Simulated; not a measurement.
# How long does CCSD(T) take for CH4LiNSi?

CH4LiNSi has 8 atoms, and is taken here as neutral and with spin multiplicity 1. A run at the CCSD(T)/def2-TZVPP level (179 basis functions) needed 23 s, on 2 threads of an Intel Xeon 6975P-C (Granite Rapids).

Neighbour distances include: Si–C 1.75 Å, Li–Si 2.86 Å, C–N 1.26 Å, Li–N 1.86 Å. No bond of normal length joins CH2LiNSi and H2, which come within 2.06 Å. Single points, run with an electronic-structure code. Settings: def2-TZVPP (179 functions). Hardware for each run: 2 threads of an Intel Xeon 6975P-C (Granite Rapids).

| Method | Energy (hartree) | Correlation energy (hartree) | HOMO–LUMO gap (eV) | Wall time | Notes |
| --- | --- | --- | --- | --- | --- |
| PBE-D4 | −391.97437 | – | – | 2.1 s |  |
| r²SCAN-D4 | −392.17087 | – | – | 2.7 s |  |
| B3LYP-D4 | −392.30018 | – | – | 2.5 s |  |
| PBE0-D4 | −392.00109 | – | 4.45 | 2.6 s |  |
| ωB97M-V | −392.18167 | – | – | 7.0 s |  |
| CCSD(T) | −391.59513 | −0.60847 | – | 23 s | 7 frozen orbitals |

On like hardware and at like settings, r²SCAN-D4 took about 1.3 times as long as PBE-D4, ωB97M-V about 3.4 times and CCSD(T) about 11 times.

The CCSD(T) run was launched with `dft run in.yaml --threads 2 --pin off --events-out ev --progress --plain --max-ram 4352MiB`.

Times are wall-clock times, each measured once on a host shared with other jobs, which makes it rough. The times of the program are those of a development build of December 2026. Unless noted, its times include a search for a lower state from other starts. Results belong to these settings; their convergence is not shown here.
